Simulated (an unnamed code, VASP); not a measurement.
# How long does HSE06 take for LaBi?

The system is a slab of composition LaBi. A run at the HSE06 level (2 atoms, 6×6×1 k mesh) finished in 1.8 min in the unnamed code, on one NVIDIA H100 GPU and 2 threads of an AMD EPYC 7R13 (Zen 3).

Cell: 2 atoms, edges of 5.394, 5.394 and 24.600 Å, angles of 90°, 90° and 120°. Single points with forces, stress and bands on a path, run with the unnamed code. Settings: a 6×6×1 k mesh; no spin polarisation.

| Method | Basis | Gap (eV) | Wall time | Hardware |
| --- | --- | --- | --- | --- |
| PBE | PAW, 420 eV | 1.26 | 5.2 s | 2 threads, Arm Neoverse V2 |
| r²SCAN | PAW, 500 eV | 1.66 | 13 s | 2 threads, AMD EPYC 7R13 (Zen 3) |
| HF | PAW, 420 eV | 6.05 | 1.7 min | 1 × NVIDIA H100 + 2 threads, AMD EPYC 7R13 (Zen 3) |
| HSE06 | PAW, 420 eV | 1.93 | 1.8 min | 1 × NVIDIA H100 + 2 threads, AMD EPYC 7R13 (Zen 3) |
| PBE0 | PAW, 420 eV | 2.61 | 65 s | 1 × NVIDIA H100 + 2 threads, AMD EPYC 7R13 (Zen 3) |

No ratio to PBE is drawn for r²SCAN, HSE06 or PBE0, since the runs differ in hardware or settings. The gap is 0.67 eV wider with HSE06 than with PBE.

Another structure of this composition, at the start: 2 atoms, edges of 5.407, 5.407 and 24.600 Å, angles of 90°, 90° and 120°. Relaxations of the atoms and part of the cell, computed with the unnamed code. Settings: a 6×6×1 k mesh; no spin polarisation. Hardware for each run: one NVIDIA H100 GPU and 2 threads of an AMD EPYC 7R13 (Zen 3).

| Method | Basis | Gap (eV) | Wall time | Notes |
| --- | --- | --- | --- | --- |
| LDA | PAW, 420 eV | 1.14 | 30 s | also fields on a grid |
| r²SCAN | PAW, 500 eV | 1.66 | 21 s |  |

No ratio is drawn from the two times, since the runs differ in settings.

Cell: 2 atoms, edges of 5.394, 5.394 and 24.600 Å, angles of 90°, 90° and 120°. Single points with forces and stress, run with VASP 6.6.1. Settings: a 6×6×1 k mesh; no spin polarisation.

| Method | Basis | Gap (eV) | Hardware |
| --- | --- | --- | --- |
| PBE | PAW (Bi_d, La), 400 eV | 1.27 | 1 MPI rank, Intel Xeon |
| r²SCAN | PAW (Bi_d, La), 440 eV | 1.67 | 1 MPI rank, Intel Xeon |
| HSE06 | PAW (Bi_d, La), 400 eV | 1.93 | 1 MPI rank, Intel Xeon (Emerald Rapids) |

The gap is 0.66 eV wider with HSE06 than with PBE.

The starting cell is the same as just above. Relaxation of the atoms and part of the cell, run with the unnamed code. Settings: plane waves to 420 eV with PAW; a 6×6×1 k mesh; no spin polarisation. HSE06 took 2.3 min on one NVIDIA H100 GPU and 2 threads of an AMD EPYC 7R13 (Zen 3). Result: gap 1.93 eV.

Each step of the HSE06 (VASP) run was launched with `mpirun -np 1 vasp_std > vasp.out`.

Each time is the wall time of a single run on a shared host, where other jobs can slow it. Other jobs may have used the GPU too. The times of the unnamed code are those of a development build of December 2026. Gaps lie between the cell's highest filled and lowest empty level on the k mesh. Results belong to these settings; their convergence is not shown here.
